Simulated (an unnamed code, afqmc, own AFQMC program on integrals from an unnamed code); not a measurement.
GeSiH3: results and run times by method

GeSiH3 has 5 atoms, and is taken here as neutral and with spin multiplicity 2. A run at the CCSDT(Q)/cc-pVTZ level (119 basis functions) finished in 25 s in the unnamed code, on one NVIDIA H100 GPU and 2 threads of an AMD EPYC 7R13 (Zen 3).

Neighbour distances: Ge–Si 2.32 Å, Ge–H 1.55 Å, Si–H 1.52 Å. The geometry need not be a minimum. Single points, computed with the unnamed code.

Method          Basis                       Energy (hartree)  Correlation energy (hartree)  Wall time  Hardware                                            Notes
PBE             cc-pVTZ (119 functions)     −2367.79149       –                             3.9 s      1 × NVIDIA H100 + 2 threads, AMD EPYC 7R13 (Zen 3)  unrestricted
r²SCAN          cc-pVTZ (119 functions)     −2368.22128       –                             3.5 s      1 × NVIDIA H100 + 2 threads, AMD EPYC 7R13 (Zen 3)  unrestricted
HF              cc-pVTZ (119 functions)     −2366.01844       –                             4.8 s      1 thread, AMD EPYC 7R13 (Zen 3)                     unrestricted
B3LYP           cc-pVTZ (119 functions)     −2368.33135       –                             2.9 s      1 × NVIDIA H100 + 2 threads, AMD EPYC 7R13 (Zen 3)  unrestricted
PBE0            cc-pVTZ (119 functions)     −2367.87281       –                             2.8 s      1 × NVIDIA H100 + 2 threads, AMD EPYC 7R13 (Zen 3)  unrestricted
ωB97M-V         cc-pVTZ (119 functions)     −2368.11108       –                             4.5 s      1 × NVIDIA H100 + 2 threads, AMD EPYC 7R13 (Zen 3)  unrestricted
B2PLYP          cc-pVTZ (119 functions)     −2367.71914       –                             2.6 s      1 × NVIDIA H100 + 2 threads, AMD EPYC 7R13 (Zen 3)  19 frozen orbitals; unrestricted
RPA@PBE         cc-pVTZ (119 functions)     −2366.41332       −0.43708                      2.7 s      1 × NVIDIA H100 + 2 threads, AMD EPYC 7R13 (Zen 3)  19 frozen orbitals; unrestricted
SC-NEVPT2(3,3)  cc-pVTZ (119 functions)     −2366.22160       –                             4.4 s      1 × NVIDIA H100 + 2 threads, AMD EPYC 7R13 (Zen 3)  frozen core; restricted open-shell
CCSD(T)         cc-pVTZ (119 functions)     −2366.27238       −0.25391                      4.5 s      1 × NVIDIA H100 + 2 threads, AMD EPYC 7R13 (Zen 3)  19 frozen orbitals; unrestricted
CCSD(T)         def2-QZVPP (249 functions)  −2366.29212       −0.26651                      13 s       1 × NVIDIA H100 + 1 thread, AMD EPYC 7R13 (Zen 3)   19 frozen orbitals; unrestricted
CCSDT(Q)        cc-pVTZ (119 functions)     −2366.27493       −0.25646                      25 s       1 × NVIDIA H100 + 2 threads, AMD EPYC 7R13 (Zen 3)  19 frozen orbitals; unrestricted

No ratio to PBE/cc-pVTZ is drawn for the higher levels, because of different hardware or settings or searches for a lower state. ⟨S²⟩ of the unrestricted determinant reaches 0.98, against 0.75 for a pure spin state. CCSDT(Q)/cc-pVTZ lies 2.55 millihartree below CCSD(T)/cc-pVTZ. The T1 diagnostic reaches 0.055, so coupled cluster is less dependable here than usual. A busy host probably lengthened the runs of B3LYP/cc-pVTZ, PBE0/cc-pVTZ and ωB97M-V/cc-pVTZ.

The geometry is the same as above. Single points, computed with afqmc (an in-house AFQMC program). Settings: cc-pVDZ (60 functions); unrestricted; 11 correlated electrons; integrals made beforehand.

Method    Energy (hartree)  Hardware                                            Notes
AFQMC/HF  −2366.15024       1 thread, Arm Neoverse V1                           phaseless, with the HF trial state; statistical error 1.64 millihartree
AFQMC/HF  −2366.14863       1 × NVIDIA H100 + 2 threads, AMD EPYC 7R13 (Zen 3)  phaseless, with the HF trial state; statistical error 0.80 millihartree

Another geometry was used too. Neighbour distances: Ge–Si 2.33 Å, Ge–H 1.57 to 1.60 Å, Si–H 1.49 Å. The geometry need not be a minimum. Single points, run with the unnamed code. Settings: cc-pVDZ (60 functions); unrestricted. Each one ran with 1 thread of an Arm Neoverse V1.

Method  Energy (hartree)  Correlation energy (hartree)  Wall time  Notes
PBE     −2367.70756       –                             2.8 s
MP2     −2366.11321       −0.18098                      1.6 s      14 frozen orbitals

No ratio is drawn from the two times, because of searches for a lower state. ⟨S²⟩ of the unrestricted determinant reaches 0.97, against 0.75 for a pure spin state.

The CCSDT(Q)/cc-pVTZ run was launched with:
    dft run in.yaml --threads 2 --pin off --events-out ev --progress --plain --max-ram 15360MiB --backend cuda --devices 0, --max-vram 18GiB

Times are wall-clock times, each measured once on a host shared with other jobs, which makes it rough. Other jobs may have used the GPU too. The unnamed code was a development build of December 2026, and later builds may differ in speed. Unless noted, its times include a search for a lower state from other starts. The results hold for the settings shown, and need not be converged.
